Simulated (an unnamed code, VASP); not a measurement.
# How long does HSE06 take for RbCaBr3?

The system is a crystal of composition RbCaBr3. A run at the HSE06 level (5 atoms, 4×4×4 k mesh) finished in 48 s in the unnamed code, on 4 threads of an Arm Neoverse V2.

Cell: 5 atoms, space group Pm-3m, edges of 5.674 Å, angles of 90°, 36.54 Å³ per atom. Single points with forces, stress and bands on a path, computed with the unnamed code. Settings: a 4×4×4 k mesh; no spin polarisation.

| Method | Basis | Gap (eV) | Pressure (GPa) | Wall time | Hardware | Notes |
| --- | --- | --- | --- | --- | --- | --- |
| LDA | PAW, 420 eV | 3.73 | −1.9 | 1.3 s | 4 threads, Arm Neoverse V1 |  |
| PBE | PAW, 420 eV | 4.13 | 0.6 | 2.2 s | 2 threads, Arm Neoverse V1 |  |
| r²SCAN | PAW, 500 eV | 4.82 | 0.0 | 3.5 s | 4 threads, Arm Neoverse V1 | also fields on a grid |
| HSE06 | PAW, 420 eV | 5.27 | 0.4 | 48 s | 4 threads, Arm Neoverse V2 |  |
| PBE0 | PAW, 420 eV | 5.98 | 0.4 | 53 s | 4 threads, Arm Neoverse V1 |  |

On like hardware and at like settings, PBE0 took about 42 times as long as LDA. No ratio to LDA is drawn for r²SCAN or HSE06, since the runs differ in hardware or settings. From PBE to HSE06 the gap goes from 4.13 to 5.27 eV.

Starting cell: 5 atoms, space group Pm-3m, edges of 5.737 Å, angles of 90°, 37.76 Å³ per atom. Relaxations of cell and atoms, run with VASP 6.6.1. Settings: no spin polarisation.

| Method | Basis | k mesh | Relaxed volume (Å³/atom) | Gap (eV) | Hardware |
| --- | --- | --- | --- | --- | --- |
| LDA | PAW (Br, Ca_sv, Rb_sv), 500 eV | 4×4×4 | 33.51 | 3.90 | 1 MPI rank, AMD EPYC (Zen 5) |
| r²SCAN | PAW (Br, Ca_sv, Rb_sv), 600 eV | 4×4×4 shifted | 36.68 | 5.39 | 1 MPI rank, Intel Xeon 6975P-C (Granite Rapids) |

The HSE06 run was launched with `dft run input.yaml --threads 4 --pin off --max-ram 4608MiB --backend cpu --events-out ev --progress --plain --runs-dir out`.

Times are wall-clock times, each measured once on a host shared with other jobs, which makes it rough. The times of the unnamed code are those of a development build of December 2026. Gaps are read on the k mesh, which can miss the band edges. The results hold for the settings shown, and need not be converged.
